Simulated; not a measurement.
# Hf2N at 2 levels of theory: results, times and hardware

The system is a crystal of composition Hf2N. A run at the r²SCAN level (6 atoms, 10×10×10 k mesh) needed 39 s, on 1 thread of an Intel Xeon 6975P-C (Granite Rapids).

Starting cell: 6 atoms, space group I4_1/amd, edges of 5.692 Å, angles of 133.9°, 133.9° and 67.3°, 15.70 Å³ per atom. Relaxation of cell and atoms, computed with an electronic-structure code. Settings: plane waves to 420 eV with PAW; a 5×5×5 k mesh; no spin polarisation. PBE took 27 s on 1 thread of an Intel Xeon 6975P-C (Granite Rapids). Result: relaxed volume 15.76 Å³/atom, no gap.

Another cell: 6 atoms, space group I4_1/amd, edges of 5.672 Å, angles of 133.4°, 133.4° and 68°, 15.75 Å³ per atom. Single point with forces and stress, run with an electronic-structure code. Settings: plane waves to 500 eV with PAW; a 10×10×10 k mesh; no spin polarisation. r²SCAN took 39 s on 1 thread of an Intel Xeon 6975P-C (Granite Rapids). Result: no gap, pressure −2.7 GPa, largest force 0.041 eV/Å.

The r²SCAN run was launched with `dft run input.yaml --threads 1 --pin off --max-ram 2560MiB --backend cpu --events-out ev --progress --plain --runs-dir out`.

Times are wall-clock times, each measured once on a shared host, where other jobs can slow it. The times of the program are those of a development build of December 2026. Results belong to these settings; their convergence is not shown here.
